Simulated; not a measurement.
# CH5BFSi at 6 levels of theory: results, times and hardware

CH5BFSi has 9 atoms, and is taken here with a charge of +1 and with spin multiplicity 1. A run at the CCSD(T)/def2-TZVPP level (205 basis functions) took 49 s, on 2 threads of an Intel Xeon Platinum 8175M (Skylake). Every run below took under a minute.

Neighbour distances include: Si–C 1.97 Å, B–F 1.23 Å, B–C 1.45 Å, Si–H 1.47 to 1.48 Å. Single points, computed with an electronic-structure code. Settings: def2-TZVPP (205 functions). Each one ran with 2 threads of an Intel Xeon Platinum 8175M (Skylake).
- PBE-D4: 2.4 s; energy −454.77222 hartree
- r²SCAN-D4: 3.9 s; energy −455.00700 hartree
- B3LYP-D4: 3.1 s; energy −455.15577 hartree
- PBE0-D4: 2.9 s; energy −454.81428 hartree, HOMO–LUMO gap 7.71 eV
- ωB97M-V: 8.0 s; energy −455.03294 hartree
- CCSD(T) (8 frozen orbitals): 49 s; energy −454.36165 hartree, correlation energy −0.67327 hartree

On like hardware and at like settings, r²SCAN-D4 took about 1.7 times as long as PBE-D4, ωB97M-V about 3.4 times and CCSD(T) about 21 times.

The CCSD(T) run was launched with `dft run in.yaml --threads 2 --pin off --events-out ev --progress --plain --max-ram 4352MiB`.

Times are wall-clock times, each measured once on a host shared with other jobs, which makes it rough. The times of the program are those of a development build of December 2026. Unless noted, its times include a search for a lower state from other starts. The results hold for the settings shown, and need not be converged.
